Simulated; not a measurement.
# BH4SO2Cl: results and run times by method

BH4SO2Cl has 9 atoms, and is taken here as neutral and with spin multiplicity 1. A geometry optimisation at the PBE0-D4/6-31G* level (91 basis functions) needed 90 s, on 2 threads of an Arm Neoverse V1. Every run below took under five minutes.

Neighbour distances at the start: B–Cl 1.85 Å, B–O 1.35 Å, S–H 1.35 to 1.38 Å, O–H 0.96 Å. No bond of normal length joins BH2O2Cl and H2S, which come within 2.57 Å. Geometry optimisation, computed with an electronic-structure code. Settings: 6-31G* (91 functions). PBE0-D4 took 90 s on 2 threads of an Arm Neoverse V1. Result: energy −1035.71266 hartree, dipole 1.09 D.

Neighbour distances at the start: B–Cl 1.85 Å, B–O 1.35 Å, S–H 1.35 to 1.38 Å, O–H 0.96 to 0.97 Å. No bond of normal length joins BH2O2Cl and H2S, which come within 2.58 Å. Geometry optimisation, computed with an electronic-structure code. Settings: def2-SVP (98 functions). r²SCAN-D4 took 25 s on 4 threads of an Arm Neoverse V2. Result: energy −1035.70260 hartree, dipole 1.72 D.

The PBE0-D4/6-31G* run was launched with `dft run input.yaml --threads 2 --pin off --max-ram 3072MiB --backend cpu --events-out ev --progress --plain --runs-dir out`.

Each time is the wall time of a single run on a shared host, where other jobs can slow it. The times of the program are those of a development build of December 2026. Unless noted, its times include a search for a lower state from other starts. Results belong to these settings; their convergence is not shown here.
